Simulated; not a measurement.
# What PBE and CCSD(T) cost for SiH5O3F

SiH5O3F has 10 atoms, and is taken here as neutral and with spin multiplicity 1. A run at the CCSD(T)/def2-TZVPP level (236 basis functions) took 2.1 min, on 4 threads of an Arm Neoverse V2. Every run below took under five minutes.

Neighbour distances: Si–F 1.96 Å, Si–O 1.62 to 1.65 Å, Si–H 1.67 Å, O–H 0.96 Å. No bond of normal length joins SiH4O3F and H, which come within 0.98 Å. The geometry comes from a search for a transition state. Single points, computed with an electronic-structure code. Each run used 4 threads of an Arm Neoverse V2.

| Method | Basis | Energy (hartree) | Correlation energy (hartree) | HOMO–LUMO gap (eV) | Wall time | Notes |
| --- | --- | --- | --- | --- | --- | --- |
| LDA | def2-TZVPP (236 functions) | −614.88780 | – | – | 1.0 s |  |
| PBE-D4 | def2-TZVPP (236 functions) | −617.82116 | – | – | 1.5 s |  |
| B97M-V | def2-TZVPP (236 functions) | −618.11643 | – | – | 6.5 s |  |
| r²SCAN-D4 | def2-TZVPP (236 functions) | −618.13001 | – | – | 2.9 s |  |
| HF | STO-3G (34 functions) | −607.95628 | – | – | 0.10 s |  |
| B3LYP-D4 | def2-TZVPP (236 functions) | −618.33098 | – | – | 2.0 s |  |
| PBE0-D4 | def2-TZVPP (236 functions) | −617.84397 | – | 9.69 | 2.1 s |  |
| ωB97M-V | def2-TZVPP (236 functions) | −618.18521 | – | – | 5.5 s |  |
| B2PLYP | def2-TZVPP (236 functions) | −617.98304 | – | – | 3.9 s | 9 frozen orbitals |
| MP2 | def2-QZVPP (448 functions) | −617.39745 | −1.23740 | – | 17 s | 9 frozen orbitals |
| RPA@PBE | def2-TZVPP (236 functions) | −617.80673 | −1.74262 | – | 3.6 s | 9 frozen orbitals |
| CCSD(T) | def2-TZVPP (236 functions) | −617.32654 | −1.19206 | – | 2.1 min | 9 frozen orbitals |

At the same numerical settings on the same kind of machine, B2PLYP/def2-TZVPP took about 2.6 times as long as PBE-D4/def2-TZVPP, RPA@PBE/def2-TZVPP about 2.4 times and CCSD(T)/def2-TZVPP about 83 times. No ratio to PBE-D4/def2-TZVPP is drawn for MP2/def2-QZVPP, since the runs differ in settings.

The CCSD(T)/def2-TZVPP run was launched with `dft run in.yaml --threads 4 --pin off --events-out ev --progress --plain --max-ram 9574MiB`.

Times are wall-clock times, each measured once on a shared host, where other jobs can slow it. The program was a development build of December 2026, and later builds may differ in speed. Unless noted, its times include a search for a lower state from other starts. Results belong to these settings; their convergence is not shown here.
